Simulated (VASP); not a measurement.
# Timings for ThP: PBE, HSE06 and more

The system is a crystal of composition ThP. A run at the HSE06 level (2 atoms, 6×6×6 k mesh) needed 22 min in VASP, with 1 MPI rank on an Intel Xeon.

Cell: 2 atoms, space group F-43m, edges of 4.552 Å, angles of 60°, 33.35 Å³ per atom. Single points, run with VASP 6.6.1. Settings: no spin polarisation.
- PBE (plane waves to 500 eV with PAW (P, Th); 10×10×10 mesh): 42 s with 1 MPI rank on an Intel Xeon; no gap, pressure 0.0 GPa
- r²SCAN (plane waves to 800 eV with PAW (P, Th); 10×10×10 mesh): 6.4 min with 1 MPI rank on an AMD EPYC (Zen 5); no gap, pressure 0.2 GPa
- HSE06 (plane waves to 400 eV with PAW (P, Th); 6×6×6 mesh): 22 min with 1 MPI rank on an Intel Xeon; no gap, pressure −0.4 GPa

No ratio to PBE is drawn for r²SCAN or HSE06, since the runs differ in hardware or settings. The times of r²SCAN and HSE06 include a first step with PBE, which took 88 s and 11 s.

Each step of the HSE06 run was launched with `mpirun -np 1 vasp_std > vasp.out`.

Times are wall-clock times, each measured once on a host shared with other jobs, which makes it rough. The results hold for the settings shown, and need not be converged.
